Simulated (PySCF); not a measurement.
CAcO at 2 levels of theory: results, times and hardware

CAcO has 3 atoms, and is taken here with a charge of +3 and with spin multiplicity 1. A run at the B3LYP level (115 basis functions) needed 4.4 s in PySCF, on 2 threads of an Arm Neoverse V2, building on an earlier run. Every run below took under ten seconds.

Neighbour distances: Ac–C 2.82 Å, C–O 1.11 Å. Single points with forces, run with PySCF 2.14.0. Settings: Ac Stuttgart RSC 1997 with ECP60, C def2-SVP, O def2-SVP (115 functions); density fitting; started from an earlier run. Hardware for each run: 2 threads of an Arm Neoverse V2.

Method  Energy (hartree)  HOMO–LUMO gap (eV)  Wall time
BLYP    −487.50002        5.70                5.7 s
B3LYP   −487.63626        7.79                4.4 s

No cost ratio is given, because of a start from an earlier run.

The B3LYP run was launched with:
    OMP_NUM_THREADS=2 python run.py

Each time is the wall time of a single run on a shared host, where other jobs can slow it. The results hold for the settings shown, and need not be converged.
